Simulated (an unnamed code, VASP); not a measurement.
# B2Si30 at 4 levels of theory: results, times and hardware

The system is a supercell of composition B2Si30 with a charge of −2 per cell. A run at the HSE06 level (32 atoms, 1×1×1 shifted k mesh) finished in 4.1 min in VASP, with 1 MPI rank on an AMD EPYC (Zen 5). Every run below took under ten minutes.

Cell: 32 atoms, edges of 9.474 Å, angles of 109.5°, 20.46 Å³ per atom. Single points with forces and stress, run with VASP 6.6.1. Settings: a 1×1×1 shifted k mesh; no spin polarisation; symmetry off. Each run used 1 MPI rank on an AMD EPYC (Zen 5).

| Method | Basis | Largest force (eV/Å) | Wall time | Notes |
| --- | --- | --- | --- | --- |
| PBE | PAW (B, Si), 420 eV | 0.034 | 72 s | also fields on a grid |
| r²SCAN | PAW (B, Si), 460 eV | 0.133 | 6.3 min |  |
| HSE06 | PAW (B, Si), 420 eV | 0.098 | 4.1 min | PRECFOCK = Fast |

No ratio to PBE is drawn for r²SCAN or HSE06, since the runs differ in settings. The times of r²SCAN and HSE06 include a first step with PBE, which took 97 s and 66 s.

The cell is the same as above. Single points with forces, run with the unnamed code. Settings: a 1×1×1 shifted k mesh; no spin polarisation. Hardware for each run: one NVIDIA H100 GPU and 2 threads of an AMD EPYC 7R13 (Zen 3).

| Method | Basis | Gap (eV) | Largest force (eV/Å) |
| --- | --- | --- | --- |
| LDA | PAW (an earlier set), 420 eV | 1.87 | 0.033 |
| r²SCAN | PAW (an earlier set), 500 eV | 2.20 | 0.121 |

Each step of the HSE06 run was launched with `mpirun -np 1 vasp_std > vasp.out`.

Times are wall-clock times, each measured once on a host shared with other jobs, which makes it rough. Gaps lie between the cell's highest filled and lowest empty level on the k mesh. The 1×1×1 mesh is coarse, and a denser one would cost more. The results hold for the settings shown, and need not be converged.
